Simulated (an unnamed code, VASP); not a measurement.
# What PBEsol and HSE06 cost for Ge4Si4

The system is an interface cell of composition Ge4Si4.

Cell: 8 atoms, edges of 3.842, 3.842 and 11.252 Å, angles of 90°. Single points with forces, populations and analysis of states, run with the unnamed code. Settings: a 4×4×1 k mesh; no spin polarisation. Hardware for each run: one NVIDIA GB300 GPU and 8 threads of an Arm Neoverse V2.
- r²SCAN (plane waves to 500 eV with PAW): gap 0.64 eV, largest force 0.036 eV/Å
- HSE06 (plane waves to 420 eV with PAW): gap 0.99 eV, largest force 0.005 eV/Å

The cell is the same as above. Single points with forces and stress, computed with VASP 6.6.1. Settings: no spin polarisation. Each run used 1 MPI rank on an Intel Xeon (Emerald Rapids).
- PBEsol (plane waves to 410 eV with PAW (Ge_d, Si); 6×6×2 mesh): 1.7 min; gap 0.31 eV, largest force 0.012 eV/Å
- r²SCAN (plane waves to 450 eV with PAW (Ge_d, Si); 4×4×1 mesh): 2.3 min; gap 0.64 eV, largest force 0.014 eV/Å
- HSE06 (plane waves to 410 eV with PAW (Ge_d, Si); 4×4×1 mesh): 37 min; gap 1.00 eV, largest force 0.013 eV/Å

No ratio to PBEsol is drawn for r²SCAN or HSE06, since the runs differ in settings. The times of r²SCAN and HSE06 include a first step with PBE, which took 35 s and 28 s.

Each step of the HSE06 (VASP) run was launched with `mpirun -np 1 vasp_std > vasp.out`.

Each time is the wall time of a single run on a host shared with other jobs, which makes it rough. Other jobs may have used the GPU too. Gaps lie between the cell's highest filled and lowest empty level on the k mesh. Results belong to these settings; their convergence is not shown here.
